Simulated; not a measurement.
# What r²SCAN and HSE06 cost for Si47C48SbH

The system is a supercell of composition Si47C48SbH with a charge of +1 per cell. A run at the HSE06 level (97 atoms, 1×1×1 shifted k mesh) finished in 30 s, on one NVIDIA GB200 GPU and 8 threads of an Arm Neoverse V2. Every run below took under a minute.

Cell: 97 atoms, edges of 9.234, 10.663 and 10.076 Å, angles of 90°, 10.23 Å³ per atom. Single points with forces, populations and analysis of states, computed with an electronic-structure code. Settings: a 1×1×1 shifted k mesh; spin-polarised; symmetry off. Each one ran with one NVIDIA GB200 GPU and 8 threads of an Arm Neoverse V2.

| Method | Basis | Gap (eV) | Largest force (eV/Å) | Net moment (μB) | Wall time |
| --- | --- | --- | --- | --- | --- |
| r²SCAN | PAW, 500 eV | 1.26 | 0.095 | 1.00 | 5.8 s |
| HSE06 | PAW, 420 eV | – | 0.168 | – | 30 s |

No cost ratio is given, since the runs differ in settings. At one k point in this cell, the results of HSE06 may be off.

The HSE06 run was launched with `dft run in.yaml --threads 8 --pin off --max-ram 118750MiB --runs-dir r --events-out ev --progress --plain --backend cuda --devices 0, --max-vram 170GiB`.

Each time is the wall time of a single run on a host shared with other jobs, which makes it rough. Other jobs may have used the GPU too. The program was a development build of December 2026, and later builds may differ in speed. With spin, its times can include a search for a lower state. Gaps lie between the cell's highest filled and lowest empty level on the k mesh. The results hold for the settings shown, and need not be converged.
